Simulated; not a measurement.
# Y2HgO4: results and run times by method

The system is a crystal of composition Y2HgO4. A run at the HSE06 level (14 atoms, 4×4×2 k mesh) took 2.5 min, on one NVIDIA H100 GPU and 2 threads of an AMD EPYC 7R13 (Zen 3). Every run below took under five minutes.

Cell: 14 atoms, space group C2/m, edges of 7.016, 7.016 and 10.049 Å, angles of 121.2°, 121.2° and 29.8°, 14.83 Å³ per atom. Single points with forces, stress and bands on a path, run with an electronic-structure code. Settings: no spin polarisation. Each one ran with one NVIDIA H100 GPU and 2 threads of an AMD EPYC 7R13 (Zen 3).

| Method | Basis | k mesh | Gap (eV) | Pressure (GPa) | Largest force (eV/Å) | Wall time |
| --- | --- | --- | --- | --- | --- | --- |
| PBE | PAW, 420 eV | 8×8×4 | 2.45 | 2.8 | 0.213 | 22 s |
| r²SCAN | PAW, 500 eV | 8×8×4 | 2.78 | 0.0 | 0.003 | 1.7 min |
| HSE06 | PAW, 420 eV | 4×4×2 | 3.76 | −0.8 | 0.217 | 2.5 min |
| PBE0 | PAW, 420 eV | 4×4×2 | 4.50 | −0.8 | 0.218 | 3.0 min |

No ratio to PBE is drawn for r²SCAN, HSE06 or PBE0, since the runs differ in settings.

Starting cell: 14 atoms, space group C2/m, edges of 7.072, 7.072 and 10.093 Å, angles of 120.9°, 120.9° and 29.8°, 15.18 Å³ per atom. Relaxation of cell and atoms, computed with an electronic-structure code. Settings: plane waves to 500 eV with PAW; a 6×6×4 k mesh; no spin polarisation. r²SCAN took 2.2 min on one NVIDIA H100 GPU and 2 threads of an AMD EPYC 7R13 (Zen 3). Result: relaxed volume 14.83 Å³/atom, gap 2.76 eV.

Each time is the wall time of a single run on a host shared with other jobs, which makes it rough. Other jobs may have used the GPU too. The program was a development build of December 2026, and later builds may differ in speed. Gaps are read on the k mesh, which can miss the band edges. The results hold for the settings shown, and need not be converged.
